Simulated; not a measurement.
# How long does r²SCAN take for BGe2H4F?

BGe2H4F has 8 atoms, and is taken here as neutral and with spin multiplicity 1. A run at the r²SCAN-D4/def2-SVP level (112 basis functions) finished in 1.1 s, on 2 threads of an Intel Xeon 6975P-C (Granite Rapids). Every run below took under ten seconds.

Neighbour distances include: Ge–Ge 2.51 Å, Ge–F 1.82 Å, B–Ge 2.07 Å, Ge–H 1.76 Å. Single points, run with an electronic-structure code. Hardware for each run: 2 threads of an Intel Xeon 6975P-C (Granite Rapids).
- r²SCAN-D4 (def2-SVP, 112 functions; no search from other starts): 1.1 s; energy −4280.37199 hartree, HOMO–LUMO gap 1.89 eV
- HF (STO-3G, 50 functions): 0.22 s; energy −4228.10166 hartree

No cost ratio is given, since the runs differ in settings.

The r²SCAN-D4/def2-SVP run was launched with `dft run input.yaml --threads 2 --pin off --max-ram 4350MiB --events-out events.jsonl --progress --plain --runs-dir runs`.

Times are wall-clock times, each measured once on a shared host, where other jobs can slow it. The times of the program are those of a development build of December 2026. Unless noted, its times include a search for a lower state from other starts. Results belong to these settings; their convergence is not shown here.
